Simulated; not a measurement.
# The cost of calculations on C5H4ClF3

C5H4ClF3 (SMILES C=C(C=CCl)C(F)(F)F) has 13 atoms, and is taken here as neutral and with spin multiplicity 1. A run at the CCSD(T)/def2-SVP level (150 basis functions) needed 3.7 min, on 2 threads of an Intel Xeon at 2.5 GHz (Skylake/Cascade Lake). Every run below took under five minutes.

Neighbour distances: C–Cl 1.72 Å, C–F 1.34 to 1.35 Å, C–C 1.35 to 1.51 Å, C–H 1.09 to 1.10 Å. Single points, run with an electronic-structure code. Hardware for each run: 2 threads of an Intel Xeon at 2.5 GHz (Skylake/Cascade Lake).
- MP2 (def2-TZVPP, 346 functions; 13 frozen orbitals): 82 s; energy −951.39155 hartree, correlation energy −1.72160 hartree
- CCSD(T) (def2-SVP, 150 functions; 13 frozen orbitals): 3.7 min; energy −950.35412 hartree, correlation energy −1.43046 hartree

No cost ratio is given, since the runs differ in settings.

Another geometry was used too. Neighbour distances: C–Cl 1.71 Å, C–F 1.34 to 1.35 Å, C–C 1.33 to 1.51 Å, C–H 1.08 Å. Single point, run with an electronic-structure code. Settings: def2-SVP (150 functions); no search from other starts. r²SCAN-D4 took 9.6 s on 2 threads of an Intel Xeon at 2.5 GHz (Skylake/Cascade Lake). Result: energy −951.85799 hartree, HOMO–LUMO gap 3.95 eV.

The CCSD(T)/def2-SVP run was launched with `dft run input.yaml --threads 2 --pin off --max-ram 5220MiB --events-out events.jsonl --progress --plain --runs-dir runs`.

Times are wall-clock times, each measured once on a shared host, where other jobs can slow it. The program was a development build of December 2026, and later builds may differ in speed. Unless noted, its times include a search for a lower state from other starts. Results belong to these settings; their convergence is not shown here.
